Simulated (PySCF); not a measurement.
# C6H10F3N: results and run times by method

C6H10F3N (SMILES C=CC(CC(F)(F)F)NC) has 20 atoms, and is taken here as neutral and with spin multiplicity 1. A run at the B3LYP/def2-SVP level (190 basis functions) finished in 19 s in PySCF, on 1 thread of an Intel Xeon Platinum 8488C (Sapphire Rapids). Every run below took under a minute.

Neighbour distances include: C–F 1.34 to 1.35 Å, C–N 1.45 to 1.46 Å, C–C 1.32 to 1.54 Å, N–H 1.02 Å. NMR calculation, computed with PySCF 2.14.0 (with in-house routines). Settings: 6-31G* (160 functions); density fitting. WP04 took 30 s on 1 thread of an Intel Xeon Platinum 8488C (Sapphire Rapids). Result: mean C shielding 103.3 ppm, mean H shielding 29.80 ppm, HOMO–LUMO gap 5.76 eV.

The geometry is the same as above. Single point, computed with PySCF 2.14.0 (with in-house routines). Settings: def2-SVP (190 functions); density fitting. B3LYP took 19 s on 1 thread of an Intel Xeon Platinum 8488C (Sapphire Rapids). Result: energy −588.47617 hartree, HOMO–LUMO gap 6.17 eV, dipole 3.09 D.

Each time is the wall time of a single run on a host shared with other jobs, which makes it rough. Results belong to these settings; their convergence is not shown here.
